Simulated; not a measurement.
# What PBE and PBE0 cost for Al2H6O2

Al2H6O2 has 10 atoms, and is taken here with a charge of −1 and with spin multiplicity 2. A run at the PBE0-D4/def2-TZVPD level (220 basis functions) finished in 7.5 s, on 4 threads of an Arm Neoverse V2, building on an earlier run.

Neighbour distances: Al–Al 2.86 Å, Al–O 1.87 Å, Al–H 1.59 Å, O–H 0.96 Å. Single points, computed with an electronic-structure code. Settings: def2-TZVPD (220 functions); unrestricted; no search from other starts; started from an earlier run. Each run used 4 threads of an Arm Neoverse V2.
- PBE-D4: 4.9 s; energy −638.70681 hartree
- r²SCAN-D4: 11 s; energy −639.02172 hartree
- PBE0-D4: 7.5 s; energy −638.75419 hartree

No ratio to PBE-D4 is drawn for r²SCAN-D4 or PBE0-D4, because of a start from an earlier run. The highest filled level lies above zero in at least one run, where the extra charge is then held only by the finite basis.

The PBE0-D4 run was launched with `dft run in.yaml --threads 4 --pin off --events-out ev --progress --plain --max-ram 3916MiB`.

Each time is the wall time of a single run on a host shared with other jobs, which makes it rough. The times of the program are those of a development build of December 2026. The results hold for the settings shown, and need not be converged.
